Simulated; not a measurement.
C3H7BN2Si at 2 levels of theory: results, times and hardware

C3H7BN2Si (SMILES Bc1c[nH]c([SiH3])n1) has 14 atoms, and is taken here as neutral and with spin multiplicity 1. A run at the r²SCAN-D4/def2-SVP level (137 basis functions) took 8.2 s, on 2 threads of an Intel Xeon at 2.5 GHz (Skylake/Cascade Lake). Every run below took under ten seconds.

Neighbour distances include: Si–C 1.87 Å, C–N 1.30 to 1.38 Å, C–C 1.39 Å, B–C 1.53 Å. Single points, run with an electronic-structure code. Each run used 2 threads of an Intel Xeon at 2.5 GHz (Skylake/Cascade Lake).

Method     Basis                     Energy (hartree)  HOMO–LUMO gap (eV)  Wall time  Notes
r²SCAN-D4  def2-SVP (137 functions)  −541.90119        4.25                8.2 s      no search from other starts
HF         STO-3G (46 functions)     −533.73310        –                   1.9 s

No ratio is drawn from the two times, since the runs differ in settings.

The r²SCAN-D4/def2-SVP run was launched with:
    dft run input.yaml --threads 2 --pin off --max-ram 5220MiB --events-out events.jsonl --progress --plain --runs-dir runs

Each time is the wall time of a single run on a shared host, where other jobs can slow it. The times of the program are those of a development build of December 2026. Unless noted, its times include a search for a lower state from other starts. The results hold for the settings shown, and need not be converged.
